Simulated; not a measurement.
# The cost of calculations on CH3GeTe

CH3GeTe has 6 atoms, and is taken here with a charge of +1 and with spin multiplicity 1. A run at the r²SCAN-D4/def2-SVP level (87 basis functions) needed 1.8 s, on 2 threads of an Arm Neoverse V1. Every run below took under ten seconds.

Neighbour distances: Ge–Te 2.66 Å, C–Te 2.01 Å, Ge–C 1.97 Å, C–H 1.08 Å. No bond of normal length joins CHGeTe, H and H, which come within 0.85 Å. Single points, run with an electronic-structure code. Each run used 2 threads of an Arm Neoverse V1.
- r²SCAN-D4 (def2-SVP, 87 functions; no search from other starts; core potential): 1.8 s; energy −2384.35180 hartree
- HF (STO-3G, 53 functions): 0.46 s; energy −8637.71836 hartree

No ratio is drawn from the two times, since the runs differ in settings.

The r²SCAN-D4/def2-SVP run was launched with `dft run input.yaml --threads 2 --pin off --max-ram 4350MiB --events-out events.jsonl --progress --plain --runs-dir runs`.

Times are wall-clock times, each measured once on a shared host, where other jobs can slow it. The times of the program are those of a development build of December 2026. Unless noted, its times include a search for a lower state from other starts. The results hold for the settings shown, and need not be converged.
